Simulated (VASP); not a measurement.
Zn7S8 at 2 levels of theory: results, times and hardware

The system is a supercell of composition Zn7S8. A run at the r²SCAN level (15 atoms, 4×4×4 k mesh) finished in 26 min in VASP, with 1 MPI rank on an Intel Xeon.

Starting cell: 15 atoms, edges of 6.305, 7.688 and 7.688 Å, angles of 120°, 90° and 90°, 21.52 Å³ per atom. Relaxation of the atoms, computed with VASP 6.6.1. Further output: populations. Settings: plane waves to 520 eV with PAW (S, Zn); a 2×2×2 k mesh; spin-polarised. PBE took 6.0 min with 4 MPI ranks on an AMD EPYC 9R45 (Zen 5). Result: no gap, net moment 1.25 μB.

Another structure of this composition: 15 atoms, edges of 7.597 Å, angles of 60°, 20.67 Å³ per atom. Single point with forces, stress, populations and fields on a grid, run with VASP 6.6.1. Settings: plane waves to 440 eV with PAW (S, Zn); a 4×4×4 k mesh; spin-polarised. r²SCAN took 26 min with 1 MPI rank on an Intel Xeon. Result: no gap, pressure −0.8 GPa, largest force 0.144 eV/Å, net moment 1.99 μB.

The time of r²SCAN includes a first step with PBE, which took 5.9 min.

Each step of the r²SCAN run was launched with:
    mpirun -np 1 vasp_std > vasp.out

Times are wall-clock times, each measured once on a shared host, where other jobs can slow it. The 2×2×2 mesh is coarse, and a denser one would cost more. Results belong to these settings; their convergence is not shown here.
